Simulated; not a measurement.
What ωB97X and RPA@PBE0 cost for Si2HF5

Si2HF5 has 8 atoms, and is taken here with a charge of +1 and with spin multiplicity 2. A run at the RPA@PBE0/cc-pVDZ level (111 basis functions) finished in 1.8 s, on 4 threads of an AMD EPYC 9R45 (Zen 5). Every run below took under ten seconds.

Neighbour distances: Si–Si 2.35 Å, Si–F 1.58 to 1.59 Å, Si–H 1.48 Å. Single points, run with an electronic-structure code. Settings: unrestricted. Hardware for each run: 4 threads of an AMD EPYC 9R45 (Zen 5).

Method    Basis                       Energy (hartree)  Correlation energy (hartree)  Wall time  Notes
ωB97X     def2-TZVPP (253 functions)  −1078.83459       –                             3.1 s      no search from other starts
RPA@PBE0  cc-pVDZ (111 functions)     −1076.96631       −1.51823                      1.8 s      15 frozen orbitals

No ratio is drawn from the two times, since the runs differ in settings.

The RPA@PBE0/cc-pVDZ run was launched with:
    dft run in.yaml --threads 4 --pin off --events-out ev --progress --plain --max-ram 10444MiB

Each time is the wall time of a single run on a host shared with other jobs, which makes it rough. The program was a development build of December 2026, and later builds may differ in speed. Unless noted, its times include a search for a lower state from other starts. The results hold for the settings shown, and need not be converged.
